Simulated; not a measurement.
# Timings for CH2LiN: HF and r²SCAN

CH2LiN has 5 atoms, and is taken here as neutral and with spin multiplicity 1. A run at the r²SCAN-D4/def2-SVP level (47 basis functions) finished in 1.0 s, on 1 thread of an Arm Neoverse V1.

Neighbour distances: C–N 1.17 Å, Li–N 1.79 Å, Li–C 1.98 Å. No bond of normal length joins CLiN, H and H, which come within 0.81 Å. Single points, run with an electronic-structure code. Hardware for each run: 1 thread of an Arm Neoverse V1.

| Method | Basis | Energy (hartree) | Wall time | Notes |
| --- | --- | --- | --- | --- |
| r²SCAN-D4 | def2-SVP (47 functions) | −101.40022 | 1.0 s | no search from other starts |
| HF | STO-3G (17 functions) | −99.57171 | 0.08 s |  |

No ratio is drawn from the two times, since the runs differ in settings.

The r²SCAN-D4/def2-SVP run was launched with `dft run input.yaml --threads 1 --pin off --max-ram 2610MiB --events-out events.jsonl --progress --plain --runs-dir runs`.

Each time is the wall time of a single run on a shared host, where other jobs can slow it. The program was a development build of December 2026, and later builds may differ in speed. Unless noted, its times include a search for a lower state from other starts. The results hold for the settings shown, and need not be converged.
